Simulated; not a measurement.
# CH3AlGa: results and run times by method

CH3AlGa has 6 atoms, and is taken here with a charge of −1 and with spin multiplicity 1. A run at the CCSD(T)/def2-SVPD level (106 basis functions) needed 28 s, on 2 threads of an AMD EPYC (Zen 3). Every run below took under a minute.

Neighbour distances include: Ga–Al 3.01 Å, Ga–C 2.10 Å, Al–C 2.02 Å, Al–H 1.88 Å. Single points, computed with an electronic-structure code. Hardware for each run: 2 threads of an AMD EPYC (Zen 3).

| Method | Basis | Energy (hartree) | Correlation energy (hartree) | HOMO–LUMO gap (eV) | Wall time | Notes |
| --- | --- | --- | --- | --- | --- | --- |
| PBE0 | def2-TZVPD (161 functions) | −2206.78365 | – | 2.94 | 11 s | also forces |
| MP2 | def2-TZVPPD (190 functions) | −2205.23918 | −0.48106 | – | 13 s | 15 frozen orbitals |
| CCSD(T) | def2-SVPD (106 functions) | −2204.86161 | −0.47789 | – | 28 s | 15 frozen orbitals |

No ratio to PBE0/def2-TZVPD is drawn for MP2/def2-TZVPPD or CCSD(T)/def2-SVPD, since the runs differ in settings.

The CCSD(T)/def2-SVPD run was launched with `dft run input.yaml --threads 2 --pin off --max-ram 4350MiB --events-out events.jsonl --progress --plain --runs-dir runs`.

Times are wall-clock times, each measured once on a shared host, where other jobs can slow it. The program was a development build of December 2026, and later builds may differ in speed. Unless noted, its times include a search for a lower state from other starts. Results belong to these settings; their convergence is not shown here.
